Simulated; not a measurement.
# What HF and r²SCAN cost for C6H5O2P

C6H5O2P (SMILES O=Cc1cccc(O)p1) has 14 atoms, and is taken here as neutral and with spin multiplicity 1. A run at the r²SCAN-D4/def2-SVP level (155 basis functions) needed 6.6 s, on 2 threads of an Intel Xeon at 2.5 GHz (Skylake/Cascade Lake). Every run below took under ten seconds.

Neighbour distances include: C–P 1.75 Å, C–O 1.20 to 1.36 Å, C–C 1.38 to 1.47 Å, O–H 0.97 Å. Single points, computed with an electronic-structure code. Each run used 2 threads of an Intel Xeon at 2.5 GHz (Skylake/Cascade Lake).

| Method | Basis | Energy (hartree) | HOMO–LUMO gap (eV) | Wall time | Notes |
| --- | --- | --- | --- | --- | --- |
| r²SCAN-D4 | def2-SVP (155 functions) | −722.80959 | 3.06 | 6.6 s | no search from other starts |
| HF | STO-3G (54 functions) | −711.87135 | – | 0.92 s |  |

No ratio is drawn from the two times, since the runs differ in settings.

The r²SCAN-D4/def2-SVP run was launched with `dft run input.yaml --threads 2 --pin off --max-ram 5220MiB --events-out events.jsonl --progress --plain --runs-dir runs`.

Times are wall-clock times, each measured once on a shared host, where other jobs can slow it. The times of the program are those of a development build of December 2026. Unless noted, its times include a search for a lower state from other starts. Results belong to these settings; their convergence is not shown here.
